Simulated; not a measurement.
# C2H5BrOSi at 11 levels of theory: results, times and hardware

C2H5BrOSi (SMILES CC1(Br)O[SiH2]1) has 10 atoms, and is taken here as neutral and with spin multiplicity 1. A run at the CCSD(T)/def2-TZVPP level (253 basis functions) took 2.5 min, on 4 threads of an AMD EPYC 9R14 (Zen 4).

Neighbour distances include: C–Br 1.96 Å, Si–O 1.68 Å, Si–C 1.81 Å, C–O 1.43 Å. Single points, computed with an electronic-structure code. Hardware for each run: 4 threads of an AMD EPYC 9R14 (Zen 4).

| Method | Basis | Energy (hartree) | Correlation energy (hartree) | HOMO–LUMO gap (eV) | Dipole (D) | Wall time | Notes |
| --- | --- | --- | --- | --- | --- | --- | --- |
| LDA | def2-TZVPP (253 functions) | −3012.16362 | – | 4.17 | – | 1.1 s |  |
| revPBE-D4 | def2-TZVPP (253 functions) | −3017.84892 | – | 4.23 | – | 1.6 s |  |
| B97M-V | def2-TZVPP (253 functions) | −3017.59424 | – | 4.68 | – | 6.5 s |  |
| r²SCAN-D4 | def2-TZVPP (253 functions) | −3018.02890 | – | 4.68 | 2.75 | 3.5 s | also forces |
| HSE06-D4 | def2-TZVPP (253 functions) | −3017.55120 | – | 5.46 | – | 2.9 s |  |
| PBE0-D4 | def2-TZVPP (253 functions) | −3017.56166 | – | 6.23 | – | 2.6 s |  |
| ωB97X-V | def2-TZVPP (253 functions) | −3017.82152 | – | 10.56 | – | 6.0 s |  |
| PBE-QIDH | def2-TZVPP (253 functions) | −3017.13760 | – | – | – | 4.5 s | 17 frozen orbitals |
| MP2 | def2-QZVPP (480 functions) | −3016.31298 | −1.34076 | – | – | 18 s | 17 frozen orbitals |
| RPA@PBE | def2-TZVPP (253 functions) | −3016.38549 | −1.54797 | – | – | 4.1 s | 17 frozen orbitals |
| CCSD(T) | def2-TZVPP (253 functions) | −3015.95194 | −1.04552 | – | – | 2.5 min | 17 frozen orbitals |

At the same numerical settings on the same kind of machine, PBE-QIDH/def2-TZVPP took about 4.1 times as long as LDA/def2-TZVPP, RPA@PBE/def2-TZVPP about 3.7 times and CCSD(T)/def2-TZVPP about 140 times. No ratio to LDA/def2-TZVPP is drawn for r²SCAN-D4/def2-TZVPP or MP2/def2-QZVPP, since the runs differ in settings.

The CCSD(T)/def2-TZVPP run was launched with `dft run in.yaml --threads 4 --pin off --events-out ev --progress --plain --max-ram 10444MiB`.

Each time is the wall time of a single run on a host shared with other jobs, which makes it rough. The times of the program are those of a development build of December 2026. Unless noted, its times include a search for a lower state from other starts. The results hold for the settings shown, and need not be converged.
